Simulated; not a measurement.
# C2H4BClF at 2 levels of theory: results, times and hardware

C2H4BClF has 9 atoms, and is taken here with a charge of +1 and with spin multiplicity 1. A run at the r²SCAN-D4/def2-SVP level (94 basis functions) finished in 3.6 s, on 2 threads of an Intel Xeon at 2.5 GHz (Skylake/Cascade Lake).

Neighbour distances include: C–Cl 1.77 Å, B–Cl 1.76 Å, B–F 1.28 Å, C–C 1.31 Å. Single points, computed with an electronic-structure code. Hardware for each run: 2 threads of an Intel Xeon at 2.5 GHz (Skylake/Cascade Lake).
- r²SCAN-D4 (def2-SVP, 94 functions; no search from other starts): 3.6 s; energy −662.77385 hartree
- HF (STO-3G, 33 functions): 0.75 s; energy −653.87750 hartree

No ratio is drawn from the two times, since the runs differ in settings.

The r²SCAN-D4/def2-SVP run was launched with `dft run input.yaml --threads 2 --pin off --max-ram 4350MiB --events-out events.jsonl --progress --plain --runs-dir runs`.

Times are wall-clock times, each measured once on a host shared with other jobs, which makes it rough. The program was a development build of December 2026, and later builds may differ in speed. Unless noted, its times include a search for a lower state from other starts. The results hold for the settings shown, and need not be converged.
